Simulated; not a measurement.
# How long does r²SCAN take for C2H8MgSi?

C2H8MgSi (SMILES C[Si+](C)[MgH2-]) has 12 atoms, and is taken here as neutral and with spin multiplicity 1. A run at the r²SCAN-D4/def2-SVP level (104 basis functions) took 2.5 s, on 2 threads of an Arm Neoverse V1. Every run below took under ten seconds.

Neighbour distances: Mg–Si 2.81 Å, Si–C 1.94 Å, Mg–H 1.66 Å, C–H 1.09 Å. Single points, computed with an electronic-structure code. Each run used 2 threads of an Arm Neoverse V1.

| Method | Basis | Energy (hartree) | Wall time | Notes |
| --- | --- | --- | --- | --- |
| r²SCAN-D4 | def2-SVP (104 functions) | −570.17387 | 2.5 s | no search from other starts |
| HF | STO-3G (36 functions) | −562.08808 | 0.24 s |  |

No cost ratio is given, since the runs differ in settings.

The r²SCAN-D4/def2-SVP run was launched with `dft run input.yaml --threads 2 --pin off --max-ram 4350MiB --events-out events.jsonl --progress --plain --runs-dir runs`.

Times are wall-clock times, each measured once on a shared host, where other jobs can slow it. The times of the program are those of a development build of December 2026. Unless noted, its times include a search for a lower state from other starts. The results hold for the settings shown, and need not be converged.
